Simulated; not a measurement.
# C4H4BClS: results and run times by method

C4H4BClS (SMILES SC1=CC(Cl)=CB1) has 11 atoms, and is taken here as neutral and with spin multiplicity 1. A run at the r²SCAN-D4/def2-SVP level (126 basis functions) finished in 1.9 s, on 2 threads of an Intel Xeon Platinum 8488C (Sapphire Rapids). Every run below took under ten seconds.

Neighbour distances include: C–Cl 1.70 Å, C–S 1.74 Å, C–C 1.34 to 1.47 Å, B–C 1.53 to 1.60 Å. Single points, computed with an electronic-structure code. Hardware for each run: 2 threads of an Intel Xeon Platinum 8488C (Sapphire Rapids).
- r²SCAN-D4 (def2-SVP, 126 functions; no search from other starts): 1.9 s; energy −1037.45502 hartree, HOMO–LUMO gap 1.43 eV
- HF (STO-3G, 47 functions): 0.30 s; energy −1024.00444 hartree

No ratio is drawn from the two times, since the runs differ in settings.

The r²SCAN-D4/def2-SVP run was launched with `dft run input.yaml --threads 2 --pin off --max-ram 5220MiB --events-out events.jsonl --progress --plain --runs-dir runs`.

Each time is the wall time of a single run on a shared host, where other jobs can slow it. The program was a development build of December 2026, and later builds may differ in speed. Unless noted, its times include a search for a lower state from other starts. Results belong to these settings; their convergence is not shown here.
